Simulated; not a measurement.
# C3HFNa at 3 levels of theory: results, times and hardware

C3HFNa (SMILES FC1=[C]([Na])[CH]1) has 6 atoms, and is taken here as neutral and with spin multiplicity 2. A run at the PBE0/def2-TZVPD level (195 basis functions) finished in 5.7 s, on 2 threads of an Arm Neoverse V1. Every run below took under ten seconds.

Neighbour distances: Na–C 2.35 Å, C–F 1.33 Å, C–C 1.34 to 1.53 Å, C–H 1.06 Å. Single points, run with an electronic-structure code. Settings: unrestricted. Each run used 2 threads of an Arm Neoverse V2.
- r²SCAN-D4 (def2-SVP, 76 functions; no search from other starts): 2.8 s; energy −376.51777 hartree
- HF (STO-3G, 30 functions): 0.12 s; energy −370.45850 hartree

No cost ratio is given, since the runs differ in settings. ⟨S²⟩ of the unrestricted determinant reaches 1.00, against 0.75 for a pure spin state.

Another geometry was used too. Neighbour distances: Na–C 2.43 Å, C–F 1.28 Å, C–C 1.33 to 1.42 Å, C–H 1.09 Å. Single point, computed with an electronic-structure code. Settings: def2-TZVPD (195 functions); unrestricted; no search from other starts. PBE0 took 5.7 s on 2 threads of an Arm Neoverse V1. Result: energy −376.62876 hartree.

The PBE0/def2-TZVPD run was launched with `dft run input.yaml --threads 2 --pin off --max-ram 4350MiB --events-out events.jsonl --progress --plain --runs-dir runs`.

Each time is the wall time of a single run on a host shared with other jobs, which makes it rough. The program was a development build of December 2026, and later builds may differ in speed. Unless noted, its times include a search for a lower state from other starts. The results hold for the settings shown, and need not be converged.
